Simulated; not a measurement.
# The cost of calculations on CuSbS2

The system is a crystal of composition CuSbS2. A run at the HSE06 level (4 atoms, 6×6×6 k mesh) took 5.8 min, on 2 threads of an Arm Neoverse V1. Every run below took under ten minutes.

Cell: 4 atoms, space group R-3m, edges of 6.364 Å, angles of 35°, 18.90 Å³ per atom. Single points with forces, stress and bands on a path, run with an electronic-structure code. Settings: no spin polarisation. Hardware for each run: 2 threads of an Arm Neoverse V1.

| Method | Basis | k mesh | Gap (eV) | Pressure (GPa) | Largest force (eV/Å) | Wall time |
| --- | --- | --- | --- | --- | --- | --- |
| PBE | PAW, 420 eV | 8×8×8 | none | 1.2 | 0.117 | 7.3 s |
| r²SCAN | PAW, 500 eV | 8×8×8 | none | 0.0 | 0.002 | 14 s |
| HSE06 | PAW, 420 eV | 6×6×6 | 0.59 | 0.1 | 0.354 | 5.8 min |
| PBE0 | PAW, 420 eV | 6×6×6 | 1.18 | 0.1 | 0.386 | 6.1 min |

No ratio to PBE is drawn for r²SCAN, HSE06 or PBE0, since the runs differ in settings.

The starting cell is the same as above. Relaxation of cell and atoms, run with an electronic-structure code. Settings: plane waves to 420 eV with PAW; a 6×6×6 k mesh; no spin polarisation. HSE06 took 8.7 min on 2 threads of an Arm Neoverse V1. Result: relaxed volume 19.06 Å³/atom, gap 0.68 eV.

Starting cell: 4 atoms, space group R-3m, edges of 6.383 Å, angles of 35°, 19.14 Å³ per atom. Relaxations of cell and atoms, run with an electronic-structure code. Settings: an 8×8×8 k mesh; no spin polarisation. Each one ran with 2 threads of an Arm Neoverse V1.

| Method | Basis | Relaxed volume (Å³/atom) | Gap (eV) | Wall time |
| --- | --- | --- | --- | --- |
| LDA | PAW, 420 eV | 17.66 | none | 24 s |
| r²SCAN | PAW, 500 eV | 18.90 | 0.06 | 50 s |

No ratio is drawn from the two times, since the runs differ in settings.

The HSE06 (single point) run was launched with `dft run input.yaml --threads 2 --pin off --max-ram 2211MiB --backend cpu --events-out ev --progress --plain --runs-dir out`.

Each time is the wall time of a single run on a host shared with other jobs, which makes it rough. The times of the program are those of a development build of December 2026. Gaps are read on the k mesh, which can miss the band edges. The results hold for the settings shown, and need not be converged.
